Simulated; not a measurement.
# How long does r²SCAN take for MgZn3O4?

The system is a crystal of composition MgZn3O4. A relaxation of cell and atoms at the r²SCAN level (8 atoms, 12×12×12 k mesh) needed 13 min, on 8 threads of an AMD EPYC 7R43 (Zen 3).

Starting cell: 8 atoms, space group Imm2, edges of 3.257, 5.642 and 6.118 Å, angles of 117.5°, 105.4° and 90°, 11.90 Å³ per atom. Relaxations of cell and atoms, run with an electronic-structure code. Settings: no spin polarisation.

| Method | Basis | k mesh | Relaxed volume (Å³/atom) | Gap (eV) | Wall time | Hardware |
| --- | --- | --- | --- | --- | --- | --- |
| PBE | PAW (an earlier set), 420 eV | 6×6×6 | 11.73 | 1.15 | 39 s | 8 threads, Intel Xeon Platinum 8259CL (Cascade Lake) |
| r²SCAN | PAW (an earlier set), 600 eV | 12×12×12 | 11.23 | 1.69 | 13 min | 8 threads, AMD EPYC 7R43 (Zen 3) |

No ratio is drawn from the two times, since the runs differ in hardware and settings.

The r²SCAN run was launched with `dft run input.yaml --threads 8 --pin off --max-ram 22528MiB --backend cpu --events-out ev --progress --plain --runs-dir out`.

Times are wall-clock times, each measured once on a shared host, where other jobs can slow it. The program was a development build of December 2026, and later builds may differ in speed. Gaps are read on the k mesh, which can miss the band edges. Results belong to these settings; their convergence is not shown here.
